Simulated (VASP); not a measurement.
# The cost of calculations on K3WRu

The system is a crystal of composition K3WRu. A run at the r²SCAN level (5 atoms, 12×12×4 k mesh) took 28 min in VASP, with 1 MPI rank on an AMD EPYC (Zen 5).

Cell: 5 atoms, space group P-6m2, edges of 4.164, 4.164 and 14.053 Å, angles of 90°, 90° and 120°, 42.21 Å³ per atom. Single points with forces and stress, computed with VASP 6.6.1. Settings: a 12×12×4 k mesh; no spin polarisation.
- PBE (plane waves to 520 eV with PAW (K_sv, Ru_pv, W_sv)): 5.6 min with 1 MPI rank on an Intel Xeon 6975P-C (Granite Rapids); no gap, pressure 0.1 GPa, largest force 0.001 eV/Å
- r²SCAN (plane waves to 550 eV with PAW (K_sv, Ru_pv, W_sv); also fields on a grid): 28 min with 1 MPI rank on an AMD EPYC (Zen 5); no gap, pressure −0.5 GPa, largest force 0.010 eV/Å

No cost ratio is given, since the runs differ in hardware and settings. The time of r²SCAN includes a first step with PBE, which took 5.5 min.

Each step of the r²SCAN run was launched with `mpirun -np 1 vasp_std > vasp.out`.

Each time is the wall time of a single run on a host shared with other jobs, which makes it rough. The results hold for the settings shown, and need not be converged.
